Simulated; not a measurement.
# Timings for BeSnN2: PBE, HSE06 and more

The system is a crystal of composition BeSnN2. A run at the HSE06 level (8 atoms, 6×6×2 k mesh) finished in 1.8 min, on one NVIDIA H100 GPU and 2 threads of an AMD EPYC 7R13 (Zen 3).

Cell: 8 atoms, space group P-3m1, edges of 3.279, 3.279 and 10.106 Å, angles of 90°, 90° and 120°, 11.76 Å³ per atom. Single points with forces, stress and bands on a path, computed with an electronic-structure code. Settings: no spin polarisation.
- PBE (plane waves to 420 eV with PAW; 12×12×4 mesh): 6.5 s on 2 threads of an AMD EPYC 7R13 (Zen 3); gap 0.75 eV, pressure 4.1 GPa, largest force 0.357 eV/Å
- r²SCAN (plane waves to 500 eV with PAW; 12×12×4 mesh): 10 s on 2 threads of an AMD EPYC 7R13 (Zen 3); gap 1.14 eV, pressure 0.0 GPa, largest force 0.002 eV/Å
- HSE06 (plane waves to 420 eV with PAW; 6×6×2 mesh): 1.8 min on one NVIDIA H100 GPU and 2 threads of an AMD EPYC 7R13 (Zen 3); gap 1.92 eV, pressure −1.9 GPa, largest force 0.260 eV/Å
- PBE0 (plane waves to 420 eV with PAW; 6×6×2 mesh): 1.7 min on one NVIDIA H100 GPU and 2 threads of an AMD EPYC 7R13 (Zen 3); gap 2.61 eV, pressure −1.9 GPa, largest force 0.274 eV/Å

No ratio to PBE is drawn for r²SCAN, HSE06 or PBE0, since the runs differ in hardware or settings.

Starting cell: 8 atoms, space group P-3m1, edges of 3.286, 3.286 and 10.578 Å, angles of 90°, 90° and 120°, 12.36 Å³ per atom. Relaxation of cell and atoms, computed with an electronic-structure code. Further output: fields on a grid. Settings: plane waves to 500 eV with PAW; a 12×12×2 k mesh; no spin polarisation. r²SCAN took 39 s on 2 threads of an AMD EPYC 7R13 (Zen 3). Result: relaxed volume 11.76 Å³/atom, gap 1.14 eV.

The r²SCAN (relaxation) run was launched with `dft run input.yaml --threads 2 --pin off --max-ram 20275MiB --backend cpu --events-out ev --progress --plain --runs-dir out`.

Each time is the wall time of a single run on a shared host, where other jobs can slow it. Other jobs may have used the GPU too. The times of the program are those of a development build of December 2026. Gaps are read on the k mesh, which can miss the band edges. Results belong to these settings; their convergence is not shown here.
